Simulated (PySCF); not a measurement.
# How long does PBE0 take for C5H10O?

C5H10O (SMILES CC(O)C1CC1) has 16 atoms, and is taken here as neutral and with spin multiplicity 1. An NMR calculation at the PBE0/pcSseg-1 level (152 basis functions) took 13 s in PySCF, on 1 thread of an Arm Neoverse V2. Every run below took under a minute.

Neighbour distances: C–O 1.41 Å, C–C 1.50 to 1.53 Å, O–H 0.96 Å, C–H 1.08 to 1.10 Å. NMR calculations, computed with PySCF 2.14.0 (with in-house routines). Settings: density fitting. Hardware for each run: 1 thread of an Arm Neoverse V2.

| Method | Basis | Mean C shielding (ppm) | Mean H shielding (ppm) | HOMO–LUMO gap (eV) | Wall time | Notes |
| --- | --- | --- | --- | --- | --- | --- |
| KT2 | cc-pVDZ (134 functions) | 169.2 | 30.96 | 6.71 | 16 s |  |
| PBE0 | pcSseg-1 (152 functions) | 158.8 | 30.87 | 8.99 | 13 s | also field gradients |

No cost ratio is given, since the runs differ in settings.

Times are wall-clock times, each measured once on a host shared with other jobs, which makes it rough. The results hold for the settings shown, and need not be converged.
